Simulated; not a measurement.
# Timings for CH8GeOSSi: r²SCAN, CCSD(T) and more

CH8GeOSSi (SMILES C[O][GeH]([SiH3])[SH]) has 13 atoms, and is taken here as neutral and with spin multiplicity 1. A run at the CCSD(T)/def2-SVP level (136 basis functions) finished in 16 s, on 2 threads of an Intel Xeon 6975P-C (Granite Rapids). Every run below took under a minute.

Neighbour distances include: Ge–S 2.25 Å, Ge–Si 2.39 Å, Ge–O 1.79 Å, C–O 1.41 Å. Single points, computed with an electronic-structure code. Hardware for each run: 2 threads of an Intel Xeon 6975P-C (Granite Rapids).

| Method | Basis | Energy (hartree) | Correlation energy (hartree) | Wall time | Notes |
| --- | --- | --- | --- | --- | --- |
| MP2 | def2-TZVPP (306 functions) | −2880.30648 | −0.97575 | 11 s | 21 frozen orbitals |
| CCSD(T) | def2-SVP (136 functions) | −2879.55892 | −0.87477 | 16 s | 21 frozen orbitals |

No cost ratio is given, since the runs differ in settings.

Another geometry was used too. Neighbour distances include: Ge–S 2.25 Å, Ge–Si 2.37 Å, Ge–O 1.79 Å, C–O 1.41 Å. Single point, run with an electronic-structure code. Settings: def2-SVP (136 functions); no search from other starts. r²SCAN-D4 took 2.2 s on 2 threads of an Intel Xeon 6975P-C (Granite Rapids). Result: energy −2882.17269 hartree, HOMO–LUMO gap 5.33 eV.

The CCSD(T)/def2-SVP run was launched with `dft run input.yaml --threads 2 --pin off --max-ram 5220MiB --events-out events.jsonl --progress --plain --runs-dir runs`.

Each time is the wall time of a single run on a shared host, where other jobs can slow it. The program was a development build of December 2026, and later builds may differ in speed. Unless noted, its times include a search for a lower state from other starts. The results hold for the settings shown, and need not be converged.
